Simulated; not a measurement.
# How long does CCSD(T) take for SiH4O2?

SiH4O2 has 7 atoms, and is taken here with a charge of −1 and with spin multiplicity 2. A run at the CCSD(T)/def2-TZVP level (123 basis functions) finished in 32 s, on 1 thread of an Intel Xeon 6975P-C (Granite Rapids).

Neighbour distances: Si–O 1.80 Å, Si–H 1.53 Å, O–H 0.97 Å. Single points, computed with an electronic-structure code. Settings: def2-TZVP (123 functions); unrestricted. Each one ran with 1 thread of an Intel Xeon 6975P-C (Granite Rapids).

| Method | Energy (hartree) | Correlation energy (hartree) | Wall time | Notes |
| --- | --- | --- | --- | --- |
| PBE | −442.14711 | – | 1.9 s |  |
| SVWN5 | −440.20919 | – | 0.86 s |  |
| r²SCAN | −442.35769 | – | 3.6 s |  |
| HF | −441.06916 | – | 0.97 s |  |
| B3LYP | −442.48391 | – | 2.4 s |  |
| PBE0-D4 | −442.17356 | – | 2.0 s |  |
| ωB97M-V | −442.37925 | – | 8.4 s |  |
| B2PLYP | −442.23138 | – | 4.2 s | 7 frozen orbitals |
| MP2 | −441.69277 | −0.62361 | 2.0 s | 7 frozen orbitals |
| RPA@PBE | −442.01990 | −0.99628 | 3.3 s | 7 frozen orbitals |
| CCSD(T) | −441.73596 | −0.66679 | 32 s | 7 frozen orbitals |

No ratio to PBE is drawn for the higher levels, because of different settings or searches for a lower state. MP2 gives 94 % of the correlation energy of CCSD(T).

The CCSD(T) run was launched with `dft run molecule.yaml --threads 1 --pin off --max-ram 3480MiB --events-out events.jsonl --progress --plain --runs-dir runs`.

Each time is the wall time of a single run on a host shared with other jobs, which makes it rough. The times of the program are those of a development build of December 2026. Unless noted, its times include a search for a lower state from other starts. Results belong to these settings; their convergence is not shown here.
